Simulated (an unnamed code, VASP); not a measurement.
# How long does r²SCANh take for B16P16H?

The system is a supercell of composition B16P16H with a charge of −1 per cell. A run at the r²SCANh level (33 atoms, 1×1×1 k mesh) took 5.6 min in VASP, with 1 MPI rank on an Intel Xeon (Emerald Rapids).

Cell: 33 atoms, edges of 7.878 Å, angles of 109.5°, 11.40 Å³ per atom. Single points with forces, run with the unnamed code. Settings: no spin polarisation. Each one ran with one NVIDIA H100 GPU and 2 threads of an AMD EPYC 7R13 (Zen 3).

| Method | Basis | k mesh | Gap (eV) | Largest force (eV/Å) |
| --- | --- | --- | --- | --- |
| LDA | PAW (an earlier set), 420 eV | 1×1×1 shifted | 1.88 | 0.065 |
| PBE | PAW (an earlier set), 420 eV | 2×2×2 shifted | 1.00 | 0.348 |
| r²SCAN | PAW (an earlier set), 500 eV | 1×1×1 shifted | 2.17 | 0.023 |

No ratio to PBE is drawn for r²SCAN, since the runs differ in settings.

Cell: 33 atoms, edges of 7.878 Å, angles of 109.5°, 11.40 Å³ per atom. Its atoms' positions may differ from those above. Single points with forces and stress, computed with VASP 6.6.1. Settings: a 1×1×1 k mesh; no spin polarisation.

| Method | Basis | Largest force (eV/Å) | Wall time | Hardware | Notes |
| --- | --- | --- | --- | --- | --- |
| PBE | PAW (B, H, P), 420 eV | 0.006 | 1.8 min | 1 MPI rank, AMD EPYC 7R13 (Zen 3) |  |
| r²SCANh | PAW (B, H, P), 460 eV | 0.048 | 5.6 min | 1 MPI rank, Intel Xeon (Emerald Rapids) | PRECFOCK = Fast |

No ratio is drawn from the two times, since the runs differ in hardware and settings. The time of r²SCANh includes a first step with PBE, which took 54 s.

Each step of the r²SCANh run was launched with `mpirun -np 1 vasp_gam > vasp.out`.

Times are wall-clock times, each measured once on a shared host, where other jobs can slow it. The unnamed code was a development build of December 2026. Gaps lie between the cell's highest filled and lowest empty level on the k mesh. The 1×1×1 mesh is coarse, and a denser one would cost more. Results belong to these settings; their convergence is not shown here.
